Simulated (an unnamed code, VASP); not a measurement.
# LuBiF6 at 2 levels of theory: results, times and hardware

The system is a crystal of composition LuBiF6. A relaxation of cell and atoms at the r²SCAN+rVV10 level (8 atoms, 4×4×4 k mesh) took 52 min in VASP, with 1 MPI rank on an AMD EPYC (Zen 5).

Starting cell: 8 atoms, space group Fm-3m, edges of 6.208 Å, angles of 60°, 21.14 Å³ per atom. Relaxation of cell and atoms, run with VASP 6.6.1. Settings: plane waves to 660 eV with PAW (Bi_d, F, Lu); a 4×4×4 k mesh; no spin polarisation. r²SCAN+rVV10 took 52 min with 1 MPI rank on an AMD EPYC (Zen 5). Result: relaxed volume 21.22 Å³/atom, gap 5.67 eV.

The time of r²SCAN+rVV10 includes a first relaxation with PBE, which took 11 min.

Starting cell: 8 atoms, space group Fm-3m, edges of 5.398 Å, angles of 60°, 13.90 Å³ per atom. Relaxation of cell and atoms, run with the unnamed code. Settings: plane waves to 420 eV with PAW; a 6×6×6 k mesh; no spin polarisation. PBEsol result: relaxed volume 21.14 Å³/atom, gap 5.13 eV.

Each step of the r²SCAN+rVV10 run was launched with `mpirun -np 1 vasp_std > vasp.out`.

Each time is the wall time of a single run on a host shared with other jobs, which makes it rough. The unnamed code was a development build of December 2026. Gaps are read on the k mesh, which can miss the band edges. The results hold for the settings shown, and need not be converged.
